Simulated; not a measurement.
Timings for CH6AlClOSi: LDA, CCSD(T) and more

CH6AlClOSi has 11 atoms, and is taken here as neutral and with spin multiplicity 1. A run at the CCSD(T)/def2-TZVPP level (272 basis functions) finished in 96 s, on 4 threads of an Intel Xeon Platinum 8488C (Sapphire Rapids). Every run below took under five minutes.

Neighbour distances include: Al–Cl 2.44 Å, C–Cl 1.87 Å, Si–O 1.64 Å, Si–C 1.86 Å. Single points, computed with an electronic-structure code. Each run used 4 threads of an Intel Xeon Platinum 8488C (Sapphire Rapids).

Method      Basis                       Energy (hartree)  Correlation energy (hartree)  HOMO–LUMO gap (eV)  Dipole (D)  Wall time  Notes
LDA         def2-TZVPP (272 functions)  −1104.54144       –                             4.64                –           1.3 s
BLYP-D4     def2-TZVPP (272 functions)  −1109.15722       –                             4.74                –           1.8 s
B97M-V      def2-TZVPP (272 functions)  −1108.91324       –                             5.33                –           6.0 s
r²SCAN-D4   def2-TZVPP (272 functions)  −1109.03761       –                             5.28                0.96        3.6 s      also forces
HSE06-D4    def2-TZVPP (272 functions)  −1108.64058       –                             6.15                –           3.2 s
PBE0-D4     def2-TZVPP (272 functions)  −1108.66752       –                             6.93                –           2.9 s
r²SCAN0-D4  def2-TZVPP (272 functions)  −1109.01182       –                             7.28                –           4.2 s
B2PLYP      def2-TZVPP (272 functions)  −1108.72530       –                             –                   –           5.5 s      17 frozen orbitals
MP2         def2-QZVPP (504 functions)  −1107.60582       −0.87394                      –                   –           19 s       17 frozen orbitals
RPA@PBE     def2-TZVPP (272 functions)  −1108.00292       −1.37339                      –                   –           4.3 s      17 frozen orbitals
CCSD(T)     def2-TZVPP (272 functions)  −1107.59365       −0.89652                      –                   –           96 s       17 frozen orbitals

With matching settings and hardware, B2PLYP/def2-TZVPP took about 4.2 times as long as LDA/def2-TZVPP, RPA@PBE/def2-TZVPP about 3.3 times and CCSD(T)/def2-TZVPP about 74 times. No ratio to LDA/def2-TZVPP is drawn for r²SCAN-D4/def2-TZVPP or MP2/def2-QZVPP, since the runs differ in settings.

The CCSD(T)/def2-TZVPP run was launched with:
    dft run in.yaml --threads 4 --pin off --events-out ev --progress --plain --max-ram 10444MiB

Times are wall-clock times, each measured once on a host shared with other jobs, which makes it rough. The program was a development build of December 2026, and later builds may differ in speed. Unless noted, its times include a search for a lower state from other starts. Results belong to these settings; their convergence is not shown here.
